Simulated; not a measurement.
Timings for CH4O3: wPBEh and CAM-B3LYP

CH4O3 has 8 atoms, and is taken here as neutral and with spin multiplicity 3, which need not be its ground state. A run at the CAM-B3LYP/ANO-RCC-VTZP level (176 basis functions) finished in 12 s, on 2 threads of an Arm Neoverse V2. Every run below took under a minute.

Neighbour distances: C–O 1.29 to 1.60 Å, O–H 0.86 to 1.13 Å, C–H 1.18 Å. No bond of normal length joins CH3O3 and H, which come within 1.25 Å. The geometry need not be a minimum. Single point, computed with an electronic-structure code. Settings: ANO-RCC-VTZP (176 functions); unrestricted. CAM-B3LYP took 12 s on 2 threads of an Arm Neoverse V2. Result: energy −266.10275 hartree.

Another geometry was used too. Neighbour distances: C–O 1.39 to 1.55 Å, O–H 1.06 to 1.14 Å, C–H 0.94 Å. The geometry need not be a minimum. Single point, run with an electronic-structure code. Settings: def2-mTZVP (103 functions); unrestricted. wPBEh took 4.5 s on 2 threads of an Arm Neoverse V2. Result: energy −265.68511 hartree.

The CAM-B3LYP/ANO-RCC-VTZP run was launched with:
    dft run in.yaml --threads 2 --pin off --events-out ev --progress --plain --max-ram 4352MiB

Each time is the wall time of a single run on a host shared with other jobs, which makes it rough. The program was a development build of December 2026, and later builds may differ in speed. Unless noted, its times include a search for a lower state from other starts. The results hold for the settings shown, and need not be converged.
